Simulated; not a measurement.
What HF and r²SCAN cost for CH3F3Ti

CH3F3Ti has 8 atoms, and is taken here as neutral and with spin multiplicity 3, which need not be its ground state. A run at the r²SCAN-D4/def2-SVP level (102 basis functions) took 4.8 s, on 2 threads of an Arm Neoverse V2. Every run below took under ten seconds.

Neighbour distances: Ti–F 1.73 Å, Ti–C 2.23 Å, Ti–H 1.63 Å, C–H 1.08 Å. Single points, run with an electronic-structure code. Settings: unrestricted. Each one ran with 2 threads of an Arm Neoverse V2.

Method     Basis                     Energy (hartree)  Wall time  Notes
r²SCAN-D4  def2-SVP (102 functions)  −1188.41023       4.8 s      no search from other starts
HF         STO-3G (41 functions)     −1173.23714       0.36 s

No ratio is drawn from the two times, since the runs differ in settings.

The r²SCAN-D4/def2-SVP run was launched with:
    dft run input.yaml --threads 2 --pin off --max-ram 5220MiB --events-out events.jsonl --progress --plain --runs-dir runs

Times are wall-clock times, each measured once on a shared host, where other jobs can slow it. The times of the program are those of a development build of December 2026. Unless noted, its times include a search for a lower state from other starts. Results belong to these settings; their convergence is not shown here.
